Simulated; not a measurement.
# What PBE and MP2 cost for Ga4H2O7

Ga4H2O7 has 13 atoms, and is taken here as neutral and with spin multiplicity 1. A run at the MP2/def2-SVP level (236 basis functions) took 19 s, on 4 threads of an Arm Neoverse V2, building on an earlier run. Every run below took under a minute.

Neighbour distances include: Ga–Ga 2.60 to 2.92 Å, Ga–O 1.78 to 2.11 Å, O–O 1.54 Å, Ga–H 1.55 Å. Single points, run with an electronic-structure code. Settings: no search from other starts. Each run used 4 threads of an Arm Neoverse V2.

| Method | Basis | Energy (hartree) | Correlation energy (hartree) | HOMO–LUMO gap (eV) | Dipole (D) | Wall time | Notes |
| --- | --- | --- | --- | --- | --- | --- | --- |
| PBE-D4 | def2-TZVP (421 functions) | −8225.96518 | – | 2.66 | – | 14 s | started from an earlier run |
| revPBE-D4 | def2-TZVP (421 functions) | −8226.94361 | – | 2.70 | – | 14 s | started from an earlier run |
| r²SCAN-D4 | def2-TZVP (421 functions) | −8227.36825 | – | 3.16 | 3.19 | 32 s | started from an earlier run; also forces |
| HF | def2-TZVP (421 functions) | −8218.60227 | – | 12.37 | – | 37 s | started from an earlier run |
| B3LYP-D4 | 6-31G (175 functions) | −8226.14973 | – | 4.34 | – | 9.0 s |  |
| PBE0-D4 | def2-TZVP (421 functions) | −8226.07607 | – | 5.15 | – | 44 s | started from an earlier run |
| MP2 | def2-SVP (236 functions) | −8219.10255 | −2.16073 | – | – | 19 s | 43 frozen orbitals; started from an earlier run |

No ratio to PBE-D4/def2-TZVP is drawn for the higher levels, because of different settings or a start from an earlier run.

The MP2/def2-SVP run was launched with `dft run in.yaml --threads 4 --pin off --events-out ev --progress --plain --max-ram 6963MiB`.

Times are wall-clock times, each measured once on a shared host, where other jobs can slow it. The program was a development build of December 2026, and later builds may differ in speed. The results hold for the settings shown, and need not be converged.
